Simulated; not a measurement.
# Timings for WH2SO3: MP2 and CCSD(T)

WH2SO3 has 7 atoms, and is taken here as neutral and with spin multiplicity 1. A run at the CCSD(T)/def2-SVP level (102 basis functions) needed 31 s, on 2 threads of an Intel Xeon at 2.5 GHz (Skylake/Cascade Lake).

Neighbour distances include: W–S 2.34 Å, W–O 1.69 to 1.90 Å, S–O 1.71 Å, W–H 1.69 Å. Single points, computed with an electronic-structure code. Settings: core potential. Hardware for each run: 2 threads of an Intel Xeon at 2.5 GHz (Skylake/Cascade Lake).
- MP2 (def2-TZVPP, 219 functions; 8 frozen orbitals): 12 s; energy −691.27406 hartree, correlation energy −1.41338 hartree
- CCSD(T) (def2-SVP, 102 functions; 8 frozen orbitals): 31 s; energy −690.48891 hartree, correlation energy −1.10192 hartree

No ratio is drawn from the two times, since the runs differ in settings.

The CCSD(T)/def2-SVP run was launched with `dft run input.yaml --threads 2 --pin off --max-ram 4350MiB --events-out events.jsonl --progress --plain --runs-dir runs`.

Each time is the wall time of a single run on a shared host, where other jobs can slow it. The times of the program are those of a development build of December 2026. Unless noted, its times include a search for a lower state from other starts. Results belong to these settings; their convergence is not shown here.
